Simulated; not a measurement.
# The cost of calculations on CH5ClO2STi

CH5ClO2STi has 11 atoms, and is taken here with a charge of +1 and with spin multiplicity 2. A run at the CCSD(T)/def2-TZVPP level (311 basis functions) finished in 52 s, on one NVIDIA H100 GPU and 1 thread of an AMD EPYC 7R13 (Zen 3). Every run below took under a minute.

Neighbour distances include: Ti–Cl 2.21 Å, Ti–S 2.27 Å, Ti–O 1.75 to 1.76 Å, C–S 1.83 Å. The geometry need not be a minimum. Single points, computed with an electronic-structure code. Settings: unrestricted. Hardware for each run: one NVIDIA H100 GPU and 1 thread of an AMD EPYC 7R13 (Zen 3).

| Method | Basis | Energy (hartree) | Correlation energy (hartree) | Wall time | Notes |
| --- | --- | --- | --- | --- | --- |
| PBE | def2-TZVP (242 functions) | −1898.66099 | – | 9.0 s |  |
| r²SCAN | def2-TZVP (242 functions) | −1899.26546 | – | 10 s |  |
| B3LYP | def2-TZVP (242 functions) | −1899.48285 | – | 5.5 s |  |
| PBE0 | def2-TZVP (242 functions) | −1898.72515 | – | 9.5 s |  |
| ωB97M-V | def2-TZVP (242 functions) | −1899.24531 | – | 9.5 s |  |
| B2PLYP | def2-TZVP (242 functions) | −1898.78551 | – | 4.7 s | 22 frozen orbitals |
| MP2 | def2-QZVPP (554 functions) | −1897.25877 | −1.24879 | 21 s | 22 frozen orbitals |
| CCSD(T) | def2-TZVPP (311 functions) | −1897.21725 | −1.25523 | 52 s | 22 frozen orbitals |

No ratio to PBE/def2-TZVP is drawn for the higher levels, because of different settings or searches for a lower state.

The CCSD(T)/def2-TZVPP run was launched with `dft run in.yaml --threads 1 --pin off --events-out ev --progress --plain --max-ram 15360MiB --backend cuda --devices 0, --max-vram 18GiB`.

Times are wall-clock times, each measured once on a shared host, where other jobs can slow it. Other jobs may have used the GPU too. The program was a development build of December 2026, and later builds may differ in speed. Unless noted, its times include a search for a lower state from other starts. Results belong to these settings; their convergence is not shown here.
